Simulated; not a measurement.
# What HF and r²SCAN cost for CH4AlGeN

CH4AlGeN has 8 atoms, and is taken here as neutral and with spin multiplicity 1. A run at the r²SCAN-D4/def2-SVP level (98 basis functions) finished in 2.6 s, on 2 threads of an Intel Xeon at 2.5 GHz (Skylake/Cascade Lake). Every run below took under ten seconds.

Neighbour distances include: Ge–N 1.84 Å, Ge–C 2.06 Å, Al–N 1.70 Å, Al–H 1.57 Å. Single points, computed with an electronic-structure code. Hardware for each run: 2 threads of an Intel Xeon at 2.5 GHz (Skylake/Cascade Lake).

| Method | Basis | Energy (hartree) | HOMO–LUMO gap (eV) | Wall time | Notes |
| --- | --- | --- | --- | --- | --- |
| r²SCAN-D4 | def2-SVP (98 functions) | −2414.14428 | 2.21 | 2.6 s | no search from other starts |
| HF | STO-3G (41 functions) | −2384.13248 | – | 0.70 s |  |

No ratio is drawn from the two times, since the runs differ in settings.

The r²SCAN-D4/def2-SVP run was launched with `dft run input.yaml --threads 2 --pin off --max-ram 4350MiB --events-out events.jsonl --progress --plain --runs-dir runs`.

Times are wall-clock times, each measured once on a host shared with other jobs, which makes it rough. The program was a development build of December 2026, and later builds may differ in speed. Unless noted, its times include a search for a lower state from other starts. Results belong to these settings; their convergence is not shown here.
